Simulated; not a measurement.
# What PBE and r²SCAN cost for La6YO

The system is a crystal of composition La6YO. A run at the r²SCAN level (8 atoms, 12×12×2 k mesh) took 54 s, on 1 thread of an Intel Xeon Platinum 8375C (Ice Lake).

Cell: 8 atoms, space group P-3m1, edges of 3.744, 3.744 and 21.403 Å, angles of 90°, 90° and 120°, 32.47 Å³ per atom. Single points with forces and stress, run with an electronic-structure code. Settings: no spin polarisation. Each one ran with 1 thread of an Intel Xeon Platinum 8375C (Ice Lake).

| Method | Basis | k mesh | Gap (eV) | Pressure (GPa) | Largest force (eV/Å) | Wall time |
| --- | --- | --- | --- | --- | --- | --- |
| PBE | PAW, 420 eV | 6×6×1 | none | 0.1 | 0.059 | 6.5 s |
| r²SCAN | PAW, 500 eV | 12×12×2 | none | 0.2 | 0.136 | 54 s |

No ratio is drawn from the two times, since the runs differ in settings.

The r²SCAN run was launched with `dft run input.yaml --threads 1 --pin off --max-ram 2560MiB --backend cpu --events-out ev --progress --plain --runs-dir out`.

Times are wall-clock times, each measured once on a shared host, where other jobs can slow it. The times of the program are those of a development build of December 2026. Results belong to these settings; their convergence is not shown here.
